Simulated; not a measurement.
# Zr33O63: results and run times by method

The system is a supercell of composition Zr33O63 with a charge of −1 per cell. A run at the HSE06 level (96 atoms, 1×1×1 shifted k mesh) took 2.0 min, on one NVIDIA GB300 GPU and 8 threads of an Arm Neoverse V2.

Cell: 96 atoms, edges of 10.256, 10.423 and 10.590 Å, angles of 90°, 99.6° and 90°, 11.63 Å³ per atom. Single point with forces, populations and analysis of states, computed with an electronic-structure code. Settings: plane waves to 420 eV with PAW; a 1×1×1 shifted k mesh; spin-polarised; symmetry off. HSE06 took 2.0 min on one NVIDIA GB300 GPU and 8 threads of an Arm Neoverse V2. Result: gap 0.52 eV, largest force 0.662 eV/Å, net moment 1.00 μB.

At one k point in this cell, the results of HSE06 may be off. The forces show that the atoms are well away from equilibrium.

Starting cell: 96 atoms, edges of 10.256, 10.423 and 10.590 Å, angles of 90°, 99.6° and 90°, 11.63 Å³ per atom. Its atoms' positions may differ from those above. Relaxation of the atoms, computed with an electronic-structure code. Further output: populations. Settings: plane waves to 420 eV with PAW; a 1×1×1 shifted k mesh; spin-polarised; symmetry off. PBEsol took 46 s on one NVIDIA GB300 GPU and 8 threads of an Arm Neoverse V2. Result: gap 0.12 eV, net moment 0.99 μB.

The HSE06 run was launched with `dft run in.yaml --threads 8 --pin off --max-ram 118750MiB --runs-dir r --events-out ev --progress --plain --backend cuda --devices 0,`.

Each time is the wall time of a single run on a host shared with other jobs, which makes it rough. Other jobs may have used the GPU too. The times of the program are those of a development build of December 2026. With spin, its times can include a search for a lower state. Gaps lie between the cell's highest filled and lowest empty level on the k mesh. Some runs may not have reached the lowest state. Results belong to these settings; their convergence is not shown here.
